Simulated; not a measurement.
# Timings for Ga14SiN16: PBE, HSE06 and more

The system is a supercell of composition Ga14SiN16. A run at the HSE06 level (31 atoms, 1×1×1 shifted k mesh) needed 50 s, on one NVIDIA H100 GPU and 2 threads of an AMD EPYC 7R13 (Zen 3), building on an earlier run. Every run below took under a minute.

Cell: 31 atoms, edges of 6.437, 6.437 and 10.487 Å, angles of 90°, 90° and 120°, 12.14 Å³ per atom. Single points with forces, computed with an electronic-structure code. Settings: a 1×1×1 shifted k mesh; spin-polarised; total moment held. Each run used one NVIDIA H100 GPU and 2 threads of an AMD EPYC 7R13 (Zen 3).

| Method | Basis | Gap (eV) | Largest force (eV/Å) | Net moment (μB) | Wall time | Notes |
| --- | --- | --- | --- | --- | --- | --- |
| PBE | PAW (an earlier set), 550 eV | 0.54 | 0.017 | 2.00 | 6.1 s |  |
| r²SCAN | PAW (an earlier set), 500 eV | 0.64 | 0.249 | 2.00 | 11 s |  |
| HSE06 | PAW (an earlier set), 420 eV | 1.05 | 0.319 | 2.00 | 50 s | started from an earlier run; also populations, field gradients and analysis of states |

No ratio to PBE is drawn for r²SCAN or HSE06, since the runs differ in settings. At one k point in this cell, the results of HSE06 may be off.

Times are wall-clock times, each measured once on a shared host, where other jobs can slow it. Other jobs may have used the GPU too. The program was a development build of December 2026, and later builds may differ in speed. With spin, its times can include a search for a lower state. Gaps lie between the cell's highest filled and lowest empty level on the k mesh. The 1×1×1 mesh is coarse, and a denser one would cost more. The results hold for the settings shown, and need not be converged.
